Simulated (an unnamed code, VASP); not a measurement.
# Timings for Al15N15Se: PBE, HSE06 and more

The system is a supercell of composition Al15N15Se with a charge of −1 per cell. A run at the HSE06 level (31 atoms, 1×1×1 shifted k mesh) took 35 s in the unnamed code, on 8 threads of an Intel Xeon Platinum 8259CL (Cascade Lake), building on an earlier run.

Cell: 31 atoms, edges of 6.260, 6.260 and 10.035 Å, angles of 90°, 90° and 120°, 10.98 Å³ per atom. Single points with forces, run with the unnamed code. Settings: a 1×1×1 shifted k mesh; spin-polarised; total moment held. Each one ran with 8 threads of an Intel Xeon Platinum 8259CL (Cascade Lake).
- PBE (plane waves to 550 eV with PAW (an earlier set)): 5.4 s; gap 0.46 eV, largest force 0.021 eV/Å, net moment 1.00 μB
- r²SCAN (plane waves to 500 eV with PAW (an earlier set)): 8.1 s; gap 0.65 eV, largest force 0.416 eV/Å, net moment 1.00 μB
- HSE06 (plane waves to 420 eV with PAW (an earlier set); started from an earlier run; also populations, field gradients and analysis of states): 35 s; gap 1.48 eV, largest force 0.297 eV/Å, net moment 1.00 μB

No ratio to PBE is drawn for r²SCAN or HSE06, since the runs differ in settings. At one k point in this cell, the results of HSE06 may be off.

The cell is the same as above. Single points with forces, stress and populations, computed with VASP 6.6.1. Settings: spin-polarised; total moment held.
- PBE (plane waves to 520 eV with PAW (Al, N, Se); 1×1×1 mesh; also fields on a grid): largest force 1.789 eV/Å, net moment 1.00 μB
- r²SCAN (plane waves to 580 eV with PAW (Al, N, Se); 1×1×1 shifted mesh; symmetry off): largest force 0.434 eV/Å, net moment 1.00 μB
- HSE06 (plane waves to 520 eV with PAW (Al, N, Se); 1×1×1 shifted mesh; PRECFOCK = Fast; symmetry off; also field gradients): largest force 0.316 eV/Å, net moment 1.00 μB

The HSE06 (unnamed code) run was launched with `dft run input.yaml --threads 8 --pin off --max-ram 18841MiB --backend cpu --events-out ev --progress --plain --runs-dir out`.

Each time is the wall time of a single run on a shared host, where other jobs can slow it. The unnamed code was a development build of December 2026, and later builds may differ in speed. With spin, its times can include a search for a lower state. Gaps lie between the cell's highest filled and lowest empty level on the k mesh. The 1×1×1 mesh is coarse, and a denser one would cost more. Results belong to these settings; their convergence is not shown here.
